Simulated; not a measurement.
# The cost of calculations on C4H6BrFO

C4H6BrFO (SMILES CC(C)(F)C(=O)Br) has 13 atoms, and is taken here as neutral and with spin multiplicity 1. A run at the CCSD(T)/def2-SVP level (146 basis functions) took 13 s, on 4 threads of an AMD EPYC 9R45 (Zen 5). Every run below took under a minute.

Neighbour distances include: C–Br 1.97 Å, C–F 1.38 Å, C–O 1.18 Å, C–C 1.53 to 1.55 Å. Single points, computed with an electronic-structure code. Each run used 4 threads of an AMD EPYC 9R45 (Zen 5).
- MP2 (def2-TZVPP, 318 functions; 15 frozen orbitals): 3.3 s; energy −2903.24556 hartree, correlation energy −1.42797 hartree
- CCSD(T) (def2-SVP, 146 functions; 15 frozen orbitals): 13 s; energy −2902.34254 hartree, correlation energy −1.23004 hartree

No ratio is drawn from the two times, since the runs differ in settings.

Another geometry was used too. Neighbour distances include: C–Br 1.97 Å, C–F 1.39 Å, C–O 1.18 Å, C–C 1.51 to 1.53 Å. Single point, computed with an electronic-structure code. Settings: def2-SVP (146 functions); no search from other starts. r²SCAN-D4 took 0.66 s on 4 threads of an AMD EPYC 9R45 (Zen 5). Result: energy −2904.53001 hartree.

The CCSD(T)/def2-SVP run was launched with `dft run input.yaml --threads 4 --pin off --max-ram 7830MiB --events-out events.jsonl --progress --plain --runs-dir runs`.

Each time is the wall time of a single run on a shared host, where other jobs can slow it. The times of the program are those of a development build of December 2026. Unless noted, its times include a search for a lower state from other starts. The results hold for the settings shown, and need not be converged.
